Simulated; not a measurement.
# C2H6ClNSi at 11 levels of theory: results, times and hardware

C2H6ClNSi (SMILES NC(Cl)=C[SiH3]) has 11 atoms, and is taken here as neutral and with spin multiplicity 1. A run at the CCSD(T)/def2-TZVPP level (261 basis functions) needed 2.8 min, on 4 threads of an Arm Neoverse V2. Every run below took under five minutes.

Neighbour distances include: C–Cl 1.74 Å, Si–C 1.85 Å, C–N 1.37 Å, C–C 1.34 Å. Single points, run with an electronic-structure code. Each one ran with 4 threads of an Arm Neoverse V2.

| Method | Basis | Energy (hartree) | Correlation energy (hartree) | HOMO–LUMO gap (eV) | Dipole (D) | Wall time | Notes |
| --- | --- | --- | --- | --- | --- | --- | --- |
| BLYP-D4 | def2-TZVPP (261 functions) | −884.28145 | – | 4.38 | – | 2.5 s |  |
| revPBE-D4 | def2-TZVPP (261 functions) | −884.16969 | – | 4.42 | – | 2.2 s |  |
| B97M-V | def2-TZVPP (261 functions) | −884.12532 | – | 4.90 | – | 9.0 s |  |
| r²SCAN-D4 | def2-TZVPP (261 functions) | −884.19208 | – | 4.81 | 3.21 | 5.5 s | also forces |
| HSE06-D4 | def2-TZVPP (261 functions) | −883.87631 | – | 5.65 | – | 3.8 s |  |
| PBE0-D4 | def2-TZVPP (261 functions) | −883.89873 | – | 6.42 | – | 3.5 s |  |
| r²SCANh-D4 | def2-TZVPP (261 functions) | −884.18210 | – | 5.56 | – | 6.0 s |  |
| B2PLYP | def2-TZVPP (261 functions) | −883.95624 | – | – | – | 6.5 s | 13 frozen orbitals |
| MP2 | def2-QZVPP (491 functions) | −883.10952 | −0.91698 | – | – | 24 s | 13 frozen orbitals |
| RPA@PBE | def2-TZVPP (261 functions) | −883.52596 | −1.42230 | – | – | 6.0 s | 13 frozen orbitals |
| CCSD(T) | def2-TZVPP (261 functions) | −883.10681 | −0.94216 | – | – | 2.8 min | 13 frozen orbitals |

On like hardware and at like settings, B2PLYP/def2-TZVPP took about 2.6 times as long as BLYP-D4/def2-TZVPP, RPA@PBE/def2-TZVPP about 2.4 times and CCSD(T)/def2-TZVPP about 67 times. No ratio to BLYP-D4/def2-TZVPP is drawn for r²SCAN-D4/def2-TZVPP or MP2/def2-QZVPP, since the runs differ in settings.

The CCSD(T)/def2-TZVPP run was launched with `dft run in.yaml --threads 4 --pin off --events-out ev --progress --plain --max-ram 10444MiB`.

Each time is the wall time of a single run on a host shared with other jobs, which makes it rough. The program was a development build of December 2026, and later builds may differ in speed. Unless noted, its times include a search for a lower state from other starts. Results belong to these settings; their convergence is not shown here.
